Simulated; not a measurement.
# The cost of calculations on CH3AlO2S

CH3AlO2S has 8 atoms, and is taken here as neutral and with spin multiplicity 1. A run at the CCSD(T)/def2-TZVPP level (219 basis functions) took 2.3 min, on 2 threads of an Arm Neoverse V1.

Neighbour distances include: Al–S 2.16 Å, Al–O 1.72 Å, Al–C 2.16 Å, C–O 1.43 Å. Single points, run with an electronic-structure code. Each one ran with 2 threads of an Arm Neoverse V1.

| Method | Basis | Energy (hartree) | Correlation energy (hartree) | HOMO–LUMO gap (eV) | Dipole (D) | Wall time | Notes |
| --- | --- | --- | --- | --- | --- | --- | --- |
| LDA | def2-TZVPP (219 functions) | −827.34546 | – | 4.59 | – | 1.9 s |  |
| revPBE-D4 | def2-TZVPP (219 functions) | −831.02082 | – | 4.77 | – | 3.1 s |  |
| B97M-V | def2-TZVPP (219 functions) | −830.98629 | – | 5.30 | – | 16 s |  |
| r²SCAN-D4 | def2-TZVPP (219 functions) | −831.04694 | – | 5.43 | 1.40 | 8.0 s | also forces |
| HSE06-D4 | def2-TZVPP (219 functions) | −830.71495 | – | 6.21 | – | 5.5 s |  |
| PBE0-D4 | def2-TZVPP (219 functions) | −830.73717 | – | 6.99 | – | 4.8 s |  |
| r²SCAN0-D4 | def2-TZVPP (219 functions) | −831.00863 | – | 7.45 | – | 8.5 s |  |
| B2PLYP | def2-TZVPP (219 functions) | −830.82204 | – | – | – | 8.0 s | 13 frozen orbitals |
| MP2 | def2-QZVPP (401 functions) | −829.97845 | −0.94937 | – | – | 26 s | 13 frozen orbitals |
| RPA@PBE | def2-TZVPP (219 functions) | −830.32913 | −1.39185 | – | – | 8.0 s | 13 frozen orbitals |
| CCSD(T) | def2-TZVPP (219 functions) | −829.94539 | −0.94346 | – | – | 2.3 min | 13 frozen orbitals |

With matching settings and hardware, B2PLYP/def2-TZVPP took about 4.3 times as long as LDA/def2-TZVPP, RPA@PBE/def2-TZVPP about 4.3 times and CCSD(T)/def2-TZVPP about 76 times. No ratio to LDA/def2-TZVPP is drawn for r²SCAN-D4/def2-TZVPP or MP2/def2-QZVPP, since the runs differ in settings.

The CCSD(T)/def2-TZVPP run was launched with `dft run in.yaml --threads 2 --pin off --events-out ev --progress --plain --max-ram 4352MiB`.

Each time is the wall time of a single run on a shared host, where other jobs can slow it. The program was a development build of December 2026, and later builds may differ in speed. Unless noted, its times include a search for a lower state from other starts. Results belong to these settings; their convergence is not shown here.
